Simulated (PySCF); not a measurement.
# How long does ωB97X take for LuN3H9?

LuN3H9 has 13 atoms, and is taken here with a charge of +3 and with spin multiplicity 1. A run at the ωB97X level (120 basis functions) finished in 8.4 s in PySCF, on 2 threads of an Arm Neoverse V2, building on an earlier run. Every run below took under a minute.

Neighbour distances: Lu–N 2.35 Å, N–H 1.05 Å. Single points with forces, computed with PySCF 2.14.0. Settings: Lu lcecp-1-SVP with ECP60, N def2-SVP, H def2-SVP (120 functions); density fitting; 14 f electrons in the core, outside the multiplicity; started from an earlier run. Each run used 2 threads of an Arm Neoverse V2.
- BLYP: 6.8 s; energy −208.40149 hartree, HOMO–LUMO gap 5.19 eV
- PBE: 6.4 s; energy −208.29382 hartree, HOMO–LUMO gap 5.42 eV
- M06-L: 11 s; energy −208.50468 hartree, HOMO–LUMO gap 6.67 eV
- ωB97X: 8.4 s; energy −208.46987 hartree, HOMO–LUMO gap 12.88 eV

No ratio to PBE is drawn for M06-L or ωB97X, because of a start from an earlier run.

The ωB97X run was launched with `OMP_NUM_THREADS=2 python run.py`.

Each time is the wall time of a single run on a host shared with other jobs, which makes it rough. The results hold for the settings shown, and need not be converged.
